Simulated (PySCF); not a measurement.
The cost of calculations on SiH2OF4

SiH2OF4 has 8 atoms, and is taken here as neutral and with spin multiplicity 1. A run at the CCSD(T)/def2-TZVP level (204 basis functions) needed 11 min in PySCF, on 2 threads of an Intel Xeon 6975P-C (Granite Rapids).

Neighbour distances: Si–F 1.56 to 1.57 Å, O–H 0.96 Å. No bond of normal length joins SiF4 and H2O, which come within 2.71 Å. Single points, run with PySCF 2.14.0. Settings: density fitting.

Method     Basis                       Energy (hartree)  Correlation energy (hartree)  HOMO–LUMO gap (eV)  Dipole (D)  Wall time  Hardware                                              Notes
PBE-D4     def2-TZVPP (225 functions)  −765.19992        –                             7.16                2.72        18 s       2 threads, Intel Xeon Platinum 8259CL (Cascade Lake)
SVWN5      def2-TZVPP (225 functions)  −761.59683        –                             7.18                2.82        14 s       2 threads, Intel Xeon Platinum 8259CL (Cascade Lake)
r²SCAN-D4  def2-TZVPP (225 functions)  −765.59042        –                             8.34                2.76        31 s       2 threads, Intel Xeon Platinum 8259CL (Cascade Lake)
B3LYP-D4   def2-TZVPP (225 functions)  −765.83743        –                             9.29                2.76        14 s       2 threads, Intel Xeon Platinum 8259CL (Cascade Lake)
PBE0-D4    def2-TZVPP (225 functions)  −765.22811        –                             9.99                2.76        14 s       2 threads, Intel Xeon Platinum 8259CL (Cascade Lake)
ωB97M-V    def2-TZVPP (225 functions)  −765.67980        –                             14.06               2.76        80 s       2 threads, Intel Xeon Platinum 8259CL (Cascade Lake)
PBE-QIDH   def2-TZVPP (225 functions)  −765.09693        –                             –                   –           14 s       2 threads, Intel Xeon Platinum 8259CL (Cascade Lake)  10 frozen orbitals
MP2        def2-TZVPP (225 functions)  −764.61178        −1.36599                      –                   –           3.6 s      2 threads, Intel Xeon Platinum 8259CL (Cascade Lake)  10 frozen orbitals
CCSD(T)    def2-SVP (98 functions)     −763.56045        −1.06069                      –                   –           83 s       2 threads, Intel Xeon Platinum 8259CL (Cascade Lake)  10 frozen orbitals
CCSD(T)    def2-TZVP (204 functions)   −764.64590        −1.40366                      –                   –           11 min     2 threads, Intel Xeon 6975P-C (Granite Rapids)        10 frozen orbitals

On like hardware and at like settings, ωB97M-V/def2-TZVPP took about 4.4 times as long as PBE-D4/def2-TZVPP, PBE-QIDH/def2-TZVPP about 0.74 times and MP2/def2-TZVPP about 0.20 times. A ratio under one can come from fewer iterations or a quieter host. No ratio to PBE-D4/def2-TZVPP is drawn for CCSD(T)/def2-SVP or CCSD(T)/def2-TZVP, since the runs differ in hardware or settings.

The CCSD(T)/def2-TZVP run was launched with:
    python input.py

Times are wall-clock times, each measured once on a host shared with other jobs, which makes it rough. Results belong to these settings; their convergence is not shown here.
